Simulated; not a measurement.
# Ga4AsN3: results and run times by method

The system is a periodic cell of composition Ga4AsN3. A relaxation of cell and atoms at the r²SCAN level (16 atoms, 4×4×4 k mesh) finished in 4.3 min, on 8 threads of an Intel Xeon Platinum 8259CL (Cascade Lake).

Starting cell: 16 atoms, space group P1, edges of 5.864, 5.864 and 6.772 Å, angles of 90°, 106.8° and 99.6°, 13.72 Å³ per atom. Relaxations of cell and atoms, run with an electronic-structure code. Settings: a 4×4×4 k mesh; no spin polarisation.

| Method | Basis | Relaxed volume (Å³/atom) | Gap (eV) | Wall time | Hardware |
| --- | --- | --- | --- | --- | --- |
| LDA | PAW (an earlier set), 420 eV | 13.22 | 0.54 | 95 s | 8 threads, Arm Neoverse V1 |
| PBE | PAW (an earlier set), 420 eV | 14.13 | 0.24 | 2.2 min | 8 threads, Arm Neoverse V1 |
| r²SCAN | PAW (an earlier set), 500 eV | 13.64 | 0.80 | 4.3 min | 8 threads, Intel Xeon Platinum 8259CL (Cascade Lake) |

No ratio to PBE is drawn for r²SCAN, since the runs differ in hardware and settings.

The r²SCAN run was launched with `dft run input.yaml --threads 8 --pin off --max-ram 22528MiB --backend cpu --events-out ev --progress --plain --runs-dir out`.

Times are wall-clock times, each measured once on a shared host, where other jobs can slow it. The program was a development build of December 2026, and later builds may differ in speed. Gaps are read on the k mesh, which can miss the band edges. The results hold for the settings shown, and need not be converged.
